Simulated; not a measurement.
# AlGeSiH5F: results and run times by method

AlGeSiH5F (SMILES [F][AlH2-][GeH+][SiH2+]) has 9 atoms, and is taken here with a charge of +1 and with spin multiplicity 1. A run at the r²SCAN-D4/def2-SVP level (107 basis functions) took 1.5 s, on 2 threads of an Intel Xeon 6975P-C (Granite Rapids). Every run below took under ten seconds.

Neighbour distances include: Ge–Si 2.59 Å, Al–Ge 2.70 Å, Al–F 1.71 Å, Ge–H 1.82 Å. Single points, run with an electronic-structure code. Each one ran with 2 threads of an Intel Xeon 6975P-C (Granite Rapids).
- r²SCAN-D4 (def2-SVP, 107 functions; no search from other starts): 1.5 s; energy −2710.86080 hartree, HOMO–LUMO gap 1.94 eV
- HF (STO-3G, 46 functions): 0.26 s; energy −2677.05955 hartree

No ratio is drawn from the two times, since the runs differ in settings.

The r²SCAN-D4/def2-SVP run was launched with `dft run input.yaml --threads 2 --pin off --max-ram 4350MiB --events-out events.jsonl --progress --plain --runs-dir runs`.

Times are wall-clock times, each measured once on a host shared with other jobs, which makes it rough. The program was a development build of December 2026, and later builds may differ in speed. Unless noted, its times include a search for a lower state from other starts. The results hold for the settings shown, and need not be converged.
